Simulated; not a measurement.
GeO2: results and run times by method

GeO2 has 3 atoms, and is taken here as neutral and with spin multiplicity 5, which need not be its ground state. A run at the CCSD(T)/STO-3G level (28 basis functions) took 1.8 s, on 1 thread of an Arm Neoverse V1. Every run below took under a minute.

Neighbour distances: Ge–O 1.86 Å, O–O 1.32 Å. Single points, run with an electronic-structure code. Each run used 1 thread of an Arm Neoverse V1.

Method   Basis                   Energy (hartree)  Correlation energy (hartree)  Wall time  Notes
BLYP     cc-pVDZ (55 functions)  −2227.24167       –                             1.4 s      unrestricted
PBE      cc-pVDZ (55 functions)  −2226.73162       –                             2.3 s      unrestricted
r²SCAN   cc-pVDZ (55 functions)  −2227.10597       –                             4.3 s      unrestricted
HF       cc-pVDZ (55 functions)  −2224.83831       –                             4.8 s      unrestricted
B3LYP    cc-pVDZ (55 functions)  −2227.22164       –                             2.4 s      unrestricted
PBE0     cc-pVDZ (55 functions)  −2226.75995       –                             2.4 s      unrestricted
ωB97M-V  cc-pVDZ (55 functions)  −2227.01973       –                             12 s       unrestricted
B2PLYP   cc-pVDZ (55 functions)  −2226.64108       –                             6.5 s      16 frozen orbitals; unrestricted
MP2      cc-pVDZ (55 functions)  −2225.21772       −0.37957                      7.0 s      16 frozen orbitals; unrestricted; density fitting
RPA@PBE  cc-pVDZ (55 functions)  −2225.44145       −0.65991                      4.2 s      16 frozen orbitals; unrestricted
CCSD(T)  STO-3G (28 functions)   −2199.38259       −0.13055                      1.8 s      no frozen orbitals; restricted open-shell; no search from other starts

No ratio to PBE/cc-pVDZ is drawn for the higher levels, because of different settings or searches for a lower state. The T1 diagnostic reaches 0.058, so coupled cluster is less dependable here than usual.

The CCSD(T)/STO-3G run was launched with:
    dft run in.yaml --threads 1 --pin off --events-out ev --progress --plain --max-ram 2393MiB

Each time is the wall time of a single run on a shared host, where other jobs can slow it. The times of the program are those of a development build of December 2026. Unless noted, its times include a search for a lower state from other starts. Results belong to these settings; their convergence is not shown here.
